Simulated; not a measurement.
# How long does CCSD(T) take for C4H6F2O3?

C4H6F2O3 (SMILES CC(=O)OCOC(F)F) has 15 atoms, and is taken here as neutral and with spin multiplicity 1. A run at the CCSD(T)/def2-SVP level (156 basis functions) needed 75 s, on 4 threads of an Arm Neoverse V2.

Neighbour distances: C–F 1.34 to 1.36 Å, C–O 1.20 to 1.42 Å, C–C 1.50 Å, C–H 1.10 Å. Single points, run with an electronic-structure code. Each run used 4 threads of an Arm Neoverse V2.
- MP2 (def2-TZVPP, 363 functions; 9 frozen orbitals): 11 s; energy −580.54249 hartree, correlation energy −1.84493 hartree
- CCSD(T) (def2-SVP, 156 functions; 9 frozen orbitals): 75 s; energy −579.53347 hartree, correlation energy −1.53321 hartree

No ratio is drawn from the two times, since the runs differ in settings.

Another geometry was used too. Neighbour distances: C–F 1.34 to 1.36 Å, C–O 1.20 to 1.41 Å, C–C 1.50 Å, C–H 1.09 to 1.10 Å. Single point, run with an electronic-structure code. Settings: def2-SVP (156 functions); no search from other starts. r²SCAN-D4 took 1.9 s on 4 threads of an Arm Neoverse V2. Result: energy −580.68704 hartree.

The CCSD(T)/def2-SVP run was launched with `dft run input.yaml --threads 4 --pin off --max-ram 7830MiB --events-out events.jsonl --progress --plain --runs-dir runs`.

Each time is the wall time of a single run on a shared host, where other jobs can slow it. The program was a development build of December 2026, and later builds may differ in speed. Unless noted, its times include a search for a lower state from other starts. Results belong to these settings; their convergence is not shown here.
